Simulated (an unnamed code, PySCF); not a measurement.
How long does CCSD(T) take for C5H6ClNS?

C5H6ClNS (SMILES CCc1nc(Cl)cs1) has 14 atoms, and is taken here as neutral and with spin multiplicity 1. A run at the CCSD(T)/def2-SVP level (150 basis functions) finished in 10 s in the unnamed code, on 4 threads of an AMD EPYC 9R45 (Zen 5).

Neighbour distances include: C–Cl 1.71 Å, C–S 1.72 to 1.75 Å, C–N 1.28 to 1.35 Å, C–C 1.36 to 1.53 Å. NMR calculations, computed with PySCF 2.14.0 (with in-house routines). Settings: density fitting. Each one ran with 1 thread of an Arm Neoverse V2.

Method  Basis                     Mean C shielding (ppm)  Mean H shielding (ppm)  HOMO–LUMO gap (eV)  Notes
OPBE    STO-3G (54 functions)     154.7                   30.49                   4.86
PBE0    pcSseg-1 (180 functions)  86.7                    28.94                   5.96                also field gradients

Another geometry was used too. Neighbour distances include: C–Cl 1.73 Å, C–S 1.72 to 1.75 Å, C–N 1.31 to 1.36 Å, C–C 1.38 to 1.53 Å. Single points, run with the unnamed code. Hardware for each run: 4 threads of an AMD EPYC 9R45 (Zen 5).

Method   Basis                       Energy (hartree)  Correlation energy (hartree)  Wall time  Notes
MP2      def2-TZVPP (354 functions)  −1105.79384       −1.38161                      4.2 s      16 frozen orbitals
CCSD(T)  def2-SVP (150 functions)    −1105.04297       −1.20693                      10 s       16 frozen orbitals

No cost ratio is given, since the runs differ in settings.

Neighbour distances include: C–Cl 1.71 Å, C–S 1.72 to 1.75 Å, C–N 1.28 to 1.35 Å, C–C 1.36 to 1.53 Å. Single point, run with the unnamed code. Settings: def2-SVP (150 functions); no search from other starts. r²SCAN-D4 took 0.72 s on 4 threads of an AMD EPYC 9R45 (Zen 5). Result: energy −1106.63646 hartree.

The CCSD(T)/def2-SVP run was launched with:
    dft run input.yaml --threads 4 --pin off --max-ram 7830MiB --events-out events.jsonl --progress --plain --runs-dir runs

Times are wall-clock times, each measured once on a host shared with other jobs, which makes it rough. The times of the unnamed code are those of a development build of December 2026. Unless noted, its times include a search for a lower state from other starts. Results belong to these settings; their convergence is not shown here.
